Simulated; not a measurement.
# How long does r²SCAN take for C3H13PSi2?

C3H13PSi2 (SMILES CCC[SiH2][SiH2]P) has 19 atoms, and is taken here as neutral and with spin multiplicity 1. A run at the r²SCAN-D4/def2-SVP level (161 basis functions) took 2.8 s, on 4 threads of an Arm Neoverse V1.

Neighbour distances include: Si–P 2.25 Å, Si–Si 2.33 Å, Si–C 1.91 Å, C–C 1.52 to 1.53 Å. Single points, computed with an electronic-structure code. Each one ran with 4 threads of an Arm Neoverse V1.
- r²SCAN-D4 (def2-SVP, 161 functions; no search from other starts): 2.8 s; energy −1041.94880 hartree
- HF (STO-3G, 55 functions): 0.26 s; energy −1027.95681 hartree

No ratio is drawn from the two times, since the runs differ in settings.

The r²SCAN-D4/def2-SVP run was launched with `dft run input.yaml --threads 4 --pin off --max-ram 7830MiB --events-out events.jsonl --progress --plain --runs-dir runs`.

Times are wall-clock times, each measured once on a host shared with other jobs, which makes it rough. The times of the program are those of a development build of December 2026. Unless noted, its times include a search for a lower state from other starts. The results hold for the settings shown, and need not be converged.
